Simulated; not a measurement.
FeGe2: results and run times by method

The system is a crystal of composition FeGe2. A run at the HSE06 level (6 atoms, 6×6×6 k mesh) needed 13 min, on one NVIDIA H100 GPU and 2 threads of an AMD EPYC 7R13 (Zen 3).

Cell: 6 atoms, space group I4/mcm, edges of 4.850 Å, angles of 104.8°, 104.8° and 119.3°, 14.31 Å³ per atom. Single points with forces and stress, run with an electronic-structure code. Settings: spin-polarised.

Method  Basis        k mesh    Gap (eV)  Pressure (GPa)  Largest force (eV/Å)  Net moment (μB)  Wall time  Hardware                                            Notes
PBE     PAW, 420 eV  7×7×7     none      0.7             0.094                 2.44             18 s       2 threads, Arm Neoverse V2                          also fields on a grid
PBEsol  PAW, 420 eV  16×16×16  none      −5.5            0.177                 2.37             5.9 min    2 threads, AMD EPYC 7571                            also populations and fields on a grid
r²SCAN  PAW, 500 eV  10×10×10  none      0.3             0.024                 3.32             2.1 min    2 threads, Arm Neoverse V2                          also populations
HSE06   PAW, 420 eV  6×6×6     none      4.8             0.081                 4.19             13 min     1 × NVIDIA H100 + 2 threads, AMD EPYC 7R13 (Zen 3)  also bands on a path
PBE0    PAW, 420 eV  6×6×6     none      3.8             0.106                 4.11             4.6 min    1 × NVIDIA H100 + 2 threads, AMD EPYC 7R13 (Zen 3)

No ratio to PBE is drawn for r²SCAN, HSE06 or PBE0, since the runs differ in hardware or settings.

The starting cell is the same as above. Relaxations of cell and atoms, computed with an electronic-structure code. Settings: a 5×5×5 k mesh; spin-polarised. Hardware for each run: 2 threads of an Intel Xeon at 2.7 GHz.

Method  Basis        Relaxed volume (Å³/atom)  Gap (eV)  Net moment (μB)  Wall time  Notes
BLYP    PAW, 420 eV  15.58                     none      2.94             90 s
r²SCAN  PAW, 500 eV  14.32                     none      3.15             1.7 min    also fields on a grid

No ratio is drawn from the two times, since the runs differ in settings.

The r²SCAN (relaxation) run was launched with:
    dft run input.yaml --threads 2 --pin off --max-ram 5632MiB --backend cpu --events-out ev --progress --plain --runs-dir out

Each time is the wall time of a single run on a host shared with other jobs, which makes it rough. Other jobs may have used the GPU too. The times of the program are those of a development build of December 2026. With spin, its times can include a search for a lower state. Some runs may not have reached the lowest state. Results belong to these settings; their convergence is not shown here.
